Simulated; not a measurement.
Timings for C3H9GaSn: PBE, CCSD(T) and more

C3H9GaSn has 14 atoms, and is taken here with a charge of +1 and with spin multiplicity 2. A run at the CCSD(T)/def2-TZVPP level (317 basis functions) finished in 61 s, on one NVIDIA H100 GPU and 2 threads of an AMD EPYC 7R13 (Zen 3).

Neighbour distances include: Ga–Sn 2.70 Å, Sn–C 2.26 to 2.30 Å, Ga–C 1.93 to 1.95 Å, Sn–H 2.06 Å. Single points, computed with an electronic-structure code. Settings: unrestricted; core potential. Each run used one NVIDIA H100 GPU and 2 threads of an AMD EPYC 7R13 (Zen 3).

Method     Basis                       Energy (hartree)  Correlation energy (hartree)  Wall time  Notes
PBE-D4     def2-TZVPP (317 functions)  −2258.18580       –                             3.7 s
r²SCAN-D4  def2-TZVPP (317 functions)  −2258.64086       –                             3.8 s
B3LYP-D4   def2-TZVPP (317 functions)  −2258.78822       –                             3.1 s
PBE0-D4    def2-TZVPP (317 functions)  −2258.25168       –                             3.1 s
ωB97M-V    def2-TZVPP (317 functions)  −2258.40311       –                             4.9 s
B2PLYP     def2-TZVPP (317 functions)  −2257.94293       –                             4.5 s      16 frozen orbitals
MP2        def2-QZVPP (612 functions)  −2256.80066       −1.54894                      12 s       16 frozen orbitals
CCSD(T)    def2-TZVPP (317 functions)  −2256.34069       −1.13601                      61 s       16 frozen orbitals

No ratio to PBE-D4/def2-TZVPP is drawn for the higher levels, because of different settings or searches for a lower state.

The CCSD(T)/def2-TZVPP run was launched with:
    dft run in.yaml --threads 2 --pin off --events-out ev --progress --plain --max-ram 22528MiB --backend cuda --devices 0, --max-vram 18GiB

Each time is the wall time of a single run on a host shared with other jobs, which makes it rough. Other jobs may have used the GPU too. The program was a development build of December 2026, and later builds may differ in speed. Unless noted, its times include a search for a lower state from other starts. The results hold for the settings shown, and need not be converged.
